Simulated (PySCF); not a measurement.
# The cost of calculations on C7H11F

C7H11F (SMILES C#CC(C)(C)C(C)F) has 19 atoms, and is taken here as neutral and with spin multiplicity 1. A TDDFT calculation at the PBE0/def2-SVPD level (251 basis functions) finished in 49 s in PySCF, on 1 thread of an Arm Neoverse V2.

Neighbour distances: C–F 1.39 Å, C–C 1.20 to 1.55 Å, C–H 1.05 to 1.10 Å. TDDFT calculations with polarisability, run with PySCF 2.14.0 (with in-house routines). Settings: def2-SVPD (251 functions); density fitting. Each one ran with 1 thread of an Arm Neoverse V2.

| Method | Lowest singlet excitation (eV) | HOMO–LUMO gap (eV) | Wall time | Notes |
| --- | --- | --- | --- | --- |
| OLYP | 6.31 | 6.25 | 45 s | 6 singlets and 5 triplets; Tamm–Dancoff; also fields on a grid |
| PBE0 | 6.73 | 8.55 | 49 s | 6 singlets and 2 triplets |

No cost ratio is given, since the runs differ in settings.

Each time is the wall time of a single run on a host shared with other jobs, which makes it rough. The results hold for the settings shown, and need not be converged.
